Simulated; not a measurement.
# C5H5Cl2F at 3 levels of theory: results, times and hardware

C5H5Cl2F (SMILES C=CC=CC(F)(Cl)Cl) has 13 atoms, and is taken here as neutral and with spin multiplicity 1. A run at the CCSD(T)/def2-SVP level (145 basis functions) took 33 s, on 4 threads of an Arm Neoverse V1. Every run below took under a minute.

Neighbour distances: C–Cl 1.81 Å, C–F 1.34 Å, C–C 1.35 to 1.48 Å, C–H 1.09 to 1.10 Å. Single points, computed with an electronic-structure code. Hardware for each run: 4 threads of an Arm Neoverse V1.

| Method | Basis | Energy (hartree) | Correlation energy (hartree) | Wall time | Notes |
| --- | --- | --- | --- | --- | --- |
| MP2 | def2-TZVPP (340 functions) | −1212.20401 | −1.42896 | 11 s | 16 frozen orbitals |
| CCSD(T) | def2-SVP (145 functions) | −1211.33732 | −1.21945 | 33 s | 16 frozen orbitals |

No cost ratio is given, since the runs differ in settings.

Another geometry was used too. Neighbour distances: C–Cl 1.78 to 1.81 Å, C–F 1.35 Å, C–C 1.33 to 1.48 Å, C–H 1.08 Å. Single point, run with an electronic-structure code. Settings: def2-SVP (145 functions); no search from other starts. r²SCAN-D4 took 2.0 s on 4 threads of an Arm Neoverse V1. Result: energy −1213.01203 hartree.

The CCSD(T)/def2-SVP run was launched with `dft run input.yaml --threads 4 --pin off --max-ram 7830MiB --events-out events.jsonl --progress --plain --runs-dir runs`.

Times are wall-clock times, each measured once on a host shared with other jobs, which makes it rough. The times of the program are those of a development build of December 2026. Unless noted, its times include a search for a lower state from other starts. Results belong to these settings; their convergence is not shown here.
